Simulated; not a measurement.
# ScF6 at 2 levels of theory: results, times and hardware

The system is a periodic cell of composition ScF6. A run at the r²SCAN level (7 atoms, 8×6×4 k mesh) needed 59 s, on 1 thread of an AMD EPYC 9R45 (Zen 5). Every run below took under five minutes.

Cell: 7 atoms, space group P-1, edges of 3.228, 4.800 and 8.224 Å, angles of 84.4°, 86.2° and 90.2°, 18.08 Å³ per atom. Single points with forces, stress and populations, run with an electronic-structure code. Settings: an 8×6×4 k mesh; spin-polarised. Each one ran with 1 thread of an AMD EPYC 9R45 (Zen 5).

| Method | Basis | Gap (eV) | Pressure (GPa) | Largest force (eV/Å) | Net moment (μB) | Wall time | Notes |
| --- | --- | --- | --- | --- | --- | --- | --- |
| PBE | PAW, 420 eV | 0.71 | 0.0 | 0.003 | 1.00 | 1.8 min | also bands on a path, DOS, Bader charges and fields on a grid |
| r²SCAN | PAW, 500 eV | 1.42 | −2.1 | 0.609 | 1.00 | 59 s |  |

No ratio is drawn from the two times, since the runs differ in settings.

The r²SCAN run was launched with `dft run input.yaml --threads 1 --pin off --max-ram 2560MiB --backend cpu --events-out ev --progress --plain --runs-dir out`.

Each time is the wall time of a single run on a shared host, where other jobs can slow it. The times of the program are those of a development build of December 2026. With spin, its times can include a search for a lower state. Gaps are read on the k mesh, which can miss the band edges. Some runs may not have reached the lowest state. Results belong to these settings; their convergence is not shown here.
